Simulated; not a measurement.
How long does CCSD(T) take for C2H4OSi?

C2H4OSi has 8 atoms, and is taken here as neutral and with spin multiplicity 1. A run at the CCSD(T)/def2-TZVPP level (191 basis functions) took 77 s, on 2 threads of an Arm Neoverse V1. Every run below took under five minutes.

Neighbour distances include: Si–C 1.92 to 2.07 Å, C–C 1.27 Å, Si–H 1.54 Å, O–H 0.96 Å. No bond of normal length joins H2O and C2H2Si, which come within 2.07 Å. Single points, run with an electronic-structure code. Settings: def2-TZVPP (191 functions). Each run used 2 threads of an Arm Neoverse V1.

Method     Energy (hartree)  Correlation energy (hartree)  HOMO–LUMO gap (eV)  Wall time  Notes
PBE-D4     −442.92704        –                             –                   3.8 s
r²SCAN-D4  −443.13718        –                             –                   5.5 s
B3LYP-D4   −443.28622        –                             –                   5.5 s
PBE0-D4    −442.95271        –                             4.20                5.5 s
ωB97M-V    −443.17743        –                             –                   12 s
CCSD(T)    −442.50785        −0.73297                      –                   77 s       8 frozen orbitals

At the same numerical settings on the same kind of machine, r²SCAN-D4 took about 1.5 times as long as PBE-D4, ωB97M-V about 3.2 times and CCSD(T) about 20 times.

The CCSD(T) run was launched with:
    dft run in.yaml --threads 2 --pin off --events-out ev --progress --plain --max-ram 4352MiB

Times are wall-clock times, each measured once on a host shared with other jobs, which makes it rough. The program was a development build of December 2026, and later builds may differ in speed. Unless noted, its times include a search for a lower state from other starts. Results belong to these settings; their convergence is not shown here.
